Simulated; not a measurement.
# Timings for C3H7BN2Si: r²SCAN, CCSD(T) and more

C3H7BN2Si (SMILES Bn1ccnc1[SiH3]) has 14 atoms, and is taken here as neutral and with spin multiplicity 1. A run at the CCSD(T)/def2-SVP level (137 basis functions) took 58 s, on 2 threads of an Intel Xeon at 2.5 GHz (Skylake/Cascade Lake). Every run below took under a minute.

Neighbour distances include: Si–C 1.89 Å, C–N 1.31 to 1.41 Å, C–C 1.36 Å, B–N 1.42 Å. Single points, computed with an electronic-structure code. Each one ran with 2 threads of an Intel Xeon at 2.5 GHz (Skylake/Cascade Lake).

| Method | Basis | Energy (hartree) | Correlation energy (hartree) | Wall time | Notes |
| --- | --- | --- | --- | --- | --- |
| MP2 | def2-TZVPP (326 functions) | −541.40158 | −1.09594 | 39 s | 11 frozen orbitals |
| CCSD(T) | def2-SVP (137 functions) | −540.91208 | −0.98842 | 58 s | 11 frozen orbitals |

No cost ratio is given, since the runs differ in settings.

Another geometry was used too. Neighbour distances include: Si–C 1.88 Å, C–N 1.30 to 1.39 Å, C–C 1.36 Å, B–N 1.41 Å. Single point, computed with an electronic-structure code. Settings: def2-SVP (137 functions); no search from other starts. r²SCAN-D4 took 8.2 s on 2 threads of an Intel Xeon at 2.5 GHz (Skylake/Cascade Lake). Result: energy −541.92606 hartree, HOMO–LUMO gap 3.80 eV.

The CCSD(T)/def2-SVP run was launched with `dft run input.yaml --threads 2 --pin off --max-ram 5220MiB --events-out events.jsonl --progress --plain --runs-dir runs`.

Each time is the wall time of a single run on a shared host, where other jobs can slow it. The times of the program are those of a development build of December 2026. Unless noted, its times include a search for a lower state from other starts. The results hold for the settings shown, and need not be converged.
